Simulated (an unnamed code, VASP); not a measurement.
# AgBiSe2 at 5 levels of theory: results, times and hardware

The system is a crystal of composition AgBiSe2. A run at the HSE06 level (4 atoms, 4×4×4 k mesh) finished in 2.8 min in the unnamed code, on 2 threads of an Arm Neoverse V1.

Cell: 4 atoms, space group P4/mmm, edges of 4.135, 4.135 and 5.833 Å, angles of 90°, 24.93 Å³ per atom. Single points with forces and stress, run with the unnamed code. Settings: no spin polarisation. Each one ran with 2 threads of an Arm Neoverse V1.

| Method | Basis | k mesh | Gap (eV) | Pressure (GPa) | Wall time | Notes |
| --- | --- | --- | --- | --- | --- | --- |
| PBE | PAW, 420 eV | 6×6×4 | none | 1.2 | 8.0 s | also bands on a path and fields on a grid |
| r²SCAN | PAW, 500 eV | 6×6×4 | none | 0.0 | 13 s | also bands on a path and fields on a grid |
| HSE06 | PAW, 420 eV | 4×4×4 | none | −0.3 | 2.8 min | also bands on a path |
| PBE0 | PAW, 420 eV | 4×4×4 | none | −0.3 | 2.0 min |  |

No ratio to PBE is drawn for r²SCAN, HSE06 or PBE0, since the runs differ in settings.

The starting cell is the same as above. Relaxation of cell and atoms, computed with VASP 6.6.1. Settings: plane waves to 500 eV with PAW (Ag, Bi_d, Se); a 4×4×4 k mesh; no spin polarisation. HSE06 result: relaxed volume 24.79 Å³/atom, no gap.

Starting cell: 4 atoms, space group P4/mmm, edges of 4.149, 4.149 and 5.911 Å, angles of 90°, 25.43 Å³ per atom. Relaxations of cell and atoms, run with the unnamed code. Settings: a 6×6×4 k mesh; no spin polarisation. Each one ran with 2 threads of an Arm Neoverse V1.

| Method | Basis | Relaxed volume (Å³/atom) | Gap (eV) | Wall time |
| --- | --- | --- | --- | --- |
| PBEsol | PAW, 420 eV | 24.00 | none | 18 s |
| r²SCAN | PAW, 500 eV | 24.93 | none | 45 s |

No ratio is drawn from the two times, since the runs differ in settings.

The HSE06 (unnamed code) run was launched with `dft run input.yaml --threads 2 --pin off --max-ram 2211MiB --backend cpu --events-out ev --progress --plain --runs-dir out`.

Times are wall-clock times, each measured once on a host shared with other jobs, which makes it rough. The unnamed code was a development build of December 2026, and later builds may differ in speed. The results hold for the settings shown, and need not be converged.
